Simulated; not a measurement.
# C3H7FN2Si at 3 levels of theory: results, times and hardware

C3H7FN2Si (SMILES CC#C[Si](N)(N)F) has 14 atoms, and is taken here as neutral and with spin multiplicity 1. A run at the CCSD(T)/def2-SVP level (137 basis functions) needed 18 s, on 4 threads of an Arm Neoverse V2. Every run below took under a minute.

Neighbour distances include: Si–F 1.63 Å, Si–N 1.71 to 1.72 Å, Si–C 1.83 Å, C–C 1.22 to 1.46 Å. Single points, computed with an electronic-structure code. Hardware for each run: 4 threads of an Arm Neoverse V2.

| Method | Basis | Energy (hartree) | Correlation energy (hartree) | Wall time | Notes |
| --- | --- | --- | --- | --- | --- |
| MP2 | def2-TZVPP (326 functions) | −616.47992 | −1.26330 | 5.4 s | 11 frozen orbitals |
| CCSD(T) | def2-SVP (137 functions) | −615.79277 | −1.08362 | 18 s | 11 frozen orbitals |

No ratio is drawn from the two times, since the runs differ in settings.

Another geometry was used too. Neighbour distances include: Si–F 1.62 Å, Si–N 1.71 to 1.72 Å, Si–C 1.85 Å, C–C 1.20 to 1.45 Å. Single point, computed with an electronic-structure code. Settings: def2-SVP (137 functions); no search from other starts. r²SCAN-D4 took 1.4 s on 4 threads of an Arm Neoverse V2. Result: energy −616.91861 hartree.

The CCSD(T)/def2-SVP run was launched with `dft run input.yaml --threads 4 --pin off --max-ram 7830MiB --events-out events.jsonl --progress --plain --runs-dir runs`.

Each time is the wall time of a single run on a shared host, where other jobs can slow it. The times of the program are those of a development build of December 2026. Unless noted, its times include a search for a lower state from other starts. Results belong to these settings; their convergence is not shown here.
